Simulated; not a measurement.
# How long does CCSD(T) take for C3H7BFN?

C3H7BFN (SMILES BNC(C)=CF) has 13 atoms, and is taken here as neutral and with spin multiplicity 1. A run at the CCSD(T)/def2-TZVPP level (284 basis functions) needed 4.8 min, on 4 threads of an Arm Neoverse V2. Every run below took under five minutes.

Neighbour distances include: C–F 1.35 Å, C–N 1.40 Å, B–N 1.40 Å, C–C 1.33 to 1.49 Å. Single points, computed with an electronic-structure code. Each run used 4 threads of an Arm Neoverse V2.

| Method | Basis | Energy (hartree) | Correlation energy (hartree) | HOMO–LUMO gap (eV) | Dipole (D) | Wall time | Notes |
| --- | --- | --- | --- | --- | --- | --- | --- |
| PBE-D4 | def2-TZVPP (284 functions) | −297.74777 | – | 4.06 | 1.54 | 2.7 s | also forces |
| r²SCAN-D4 | def2-TZVPP (284 functions) | −297.94301 | – | 4.49 | 1.47 | 4.7 s | also forces |
| B3LYP-D4 | def2-TZVPP (284 functions) | −298.13213 | – | 5.63 | 1.47 | 4.8 s | also forces |
| PBE0-D4 | def2-TZVPP (284 functions) | −297.77042 | – | 6.05 | – | 2.8 s |  |
| ωB97X-V | def2-TZVPP (284 functions) | −298.01199 | – | 10.35 | – | 7.5 s |  |
| B2PLYP | def2-TZVPP (284 functions) | −297.87157 | – | – | – | 6.5 s | 6 frozen orbitals |
| MP2 | def2-QZVPP (552 functions) | −297.52150 | −1.12918 | – | – | 29 s | 6 frozen orbitals |
| CCSD(T) | def2-TZVPP (284 functions) | −297.51622 | −1.13759 | – | – | 4.8 min | 6 frozen orbitals |

With matching settings and hardware, r²SCAN-D4/def2-TZVPP took about 1.7 times as long as PBE-D4/def2-TZVPP, and B3LYP-D4/def2-TZVPP about 1.8 times. No ratio to PBE-D4/def2-TZVPP is drawn for the other higher levels, since the runs differ in settings.

The CCSD(T)/def2-TZVPP run was launched with `dft run in.yaml --threads 4 --pin off --events-out ev --progress --plain --max-ram 10444MiB`.

Each time is the wall time of a single run on a shared host, where other jobs can slow it. The times of the program are those of a development build of December 2026. Unless noted, its times include a search for a lower state from other starts. The results hold for the settings shown, and need not be converged.
